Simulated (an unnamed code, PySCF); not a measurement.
# How long does CCSD(T) take for C4H2FO2?

C4H2FO2 (SMILES O=C([O-])C#CCF) has 9 atoms, and is taken here with a charge of −1 and with spin multiplicity 1. A run at the CCSD(T)/def2-SVPD level (165 basis functions) finished in 41 s in the unnamed code, on 4 threads of an Arm Neoverse V2.

Neighbour distances: C–F 1.40 Å, C–O 1.23 to 1.24 Å, C–C 1.21 to 1.53 Å, C–H 1.10 Å. TDDFT calculations with polarisability, computed with PySCF 2.14.0 (with in-house routines). Settings: density fitting. Hardware for each run: 1 thread of an AMD EPYC 7B13 (Zen 3).

| Method | Basis | Lowest singlet excitation (eV) | HOMO–LUMO gap (eV) | Notes |
| --- | --- | --- | --- | --- |
| B97-D | def2-TZVPP (245 functions) | 4.12 | 3.83 | 6 singlets and 2 triplets; Tamm–Dancoff |
| PBE0 | def2-SVPD (165 functions) | 4.86 | 5.77 | 6 singlets and 2 triplets; also fields on a grid |

Another geometry was used too. Neighbour distances: C–F 1.41 Å, C–O 1.24 Å, C–C 1.22 to 1.50 Å, C–H 1.10 Å. Single points, computed with the unnamed code. Each one ran with 4 threads of an Arm Neoverse V2.

| Method | Basis | Energy (hartree) | Correlation energy (hartree) | Wall time | Notes |
| --- | --- | --- | --- | --- | --- |
| MP2 | def2-TZVPPD (302 functions) | −403.28376 | −1.34419 | 6.0 s | 7 frozen orbitals |
| CCSD(T) | def2-SVPD (165 functions) | −402.65760 | −1.17524 | 41 s | 7 frozen orbitals |

No ratio is drawn from the two times, since the runs differ in settings.

Another geometry was used too. Neighbour distances: C–F 1.39 Å, C–O 1.23 Å, C–C 1.20 to 1.53 Å, C–H 1.10 Å. Single point, computed with the unnamed code. Settings: def2-SVPD (165 functions); no search from other starts. r²SCAN-D4 took 1.7 s on 4 threads of an Arm Neoverse V2. Result: energy −403.42990 hartree.

The CCSD(T)/def2-SVPD run was launched with `dft run input.yaml --threads 4 --pin off --max-ram 7830MiB --events-out events.jsonl --progress --plain --runs-dir runs`.

Each time is the wall time of a single run on a shared host, where other jobs can slow it. The unnamed code was a development build of December 2026, and later builds may differ in speed. Unless noted, its times include a search for a lower state from other starts. The results hold for the settings shown, and need not be converged.
